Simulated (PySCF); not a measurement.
# Timings for C4H5N: PBE0 and HSE06

C4H5N (SMILES C=CC1=NC1) has 10 atoms, and is taken here as neutral and with spin multiplicity 1. An NMR calculation at the HSE06/pcSseg-1 level (110 basis functions) needed 9.9 s in PySCF, on 1 thread of an Arm Neoverse V2. Every run below took under ten seconds.

Neighbour distances: C–N 1.26 to 1.50 Å, C–C 1.33 to 1.45 Å, C–H 1.08 Å. NMR calculations, computed with PySCF 2.14.0 (with in-house routines). Settings: pcSseg-1 (110 functions); density fitting. Hardware for each run: 1 thread of an Arm Neoverse V2.

| Method | Mean C shielding (ppm) | Mean H shielding (ppm) | HOMO–LUMO gap (eV) | Wall time | Notes |
| --- | --- | --- | --- | --- | --- |
| HSE06 | 69.3 | 27.09 | 5.07 | 9.9 s |  |
| PBE0 | 70.2 | 27.07 | 5.86 | 8.2 s | also field gradients and fields on a grid |

No cost ratio is given, since the runs differ in settings.

Each time is the wall time of a single run on a shared host, where other jobs can slow it. The results hold for the settings shown, and need not be converged.
